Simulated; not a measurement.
# How long does r²SCAN0 take for BSiH3OBrCl?

BSiH3OBrCl has 8 atoms, and is taken here with a charge of +1 and with spin multiplicity 2. A run at the r²SCAN0/def2-mTZVPP level (148 basis functions) took 62 s, on 4 threads of an Arm Neoverse V1.

Neighbour distances include: B–Br 1.93 Å, Si–O 1.67 Å, B–Cl 1.75 Å, B–O 1.33 Å. Single point with forces, computed with an electronic-structure code. Settings: def2-mTZVPP (148 functions); unrestricted. r²SCAN0 took 62 s on 4 threads of an Arm Neoverse V1. Result: energy −3425.39916 hartree.

Another geometry was used too. Neighbour distances include: B–Br 1.87 Å, Si–O 1.86 Å, B–Cl 2.09 Å, B–O 1.36 Å. The geometry need not be a minimum. Single point with forces, computed with an electronic-structure code. Settings: def2-SVP (111 functions); unrestricted. BHLYP-D4 took 13 s on 4 threads of an Arm Neoverse V1. Result: energy −3424.75817 hartree.

The r²SCAN0/def2-mTZVPP run was launched with `dft run in.yaml --threads 4 --pin off --events-out ev --progress --plain --max-ram 10444MiB`.

Each time is the wall time of a single run on a host shared with other jobs, which makes it rough. The times of the program are those of a development build of December 2026. Unless noted, its times include a search for a lower state from other starts. Results belong to these settings; their convergence is not shown here.
